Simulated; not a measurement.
# The cost of calculations on CH2GeZn

CH2GeZn (SMILES [CH]1=[Ge+][ZnH-]1) has 5 atoms, and is taken here as neutral and with spin multiplicity 1. A run at the r²SCAN-D4/def2-SVP level (87 basis functions) took 2.6 s, on 1 thread of an Arm Neoverse V1.

Neighbour distances include: Zn–Ge 2.77 Å, Ge–C 1.77 Å, Zn–C 2.00 Å, Zn–H 1.53 Å. Single points, run with an electronic-structure code. Hardware for each run: 1 thread of an Arm Neoverse V1.

| Method | Basis | Energy (hartree) | Wall time | Notes |
| --- | --- | --- | --- | --- |
| r²SCAN-D4 | def2-SVP (87 functions) | −3895.04292 | 2.6 s | no search from other starts |
| HF | STO-3G (43 functions) | −3847.44409 | 2.7 s |  |

No ratio is drawn from the two times, since the runs differ in settings.

The r²SCAN-D4/def2-SVP run was launched with `dft run input.yaml --threads 1 --pin off --max-ram 2610MiB --events-out events.jsonl --progress --plain --runs-dir runs`.

Times are wall-clock times, each measured once on a shared host, where other jobs can slow it. The program was a development build of December 2026, and later builds may differ in speed. Unless noted, its times include a search for a lower state from other starts. The results hold for the settings shown, and need not be converged.
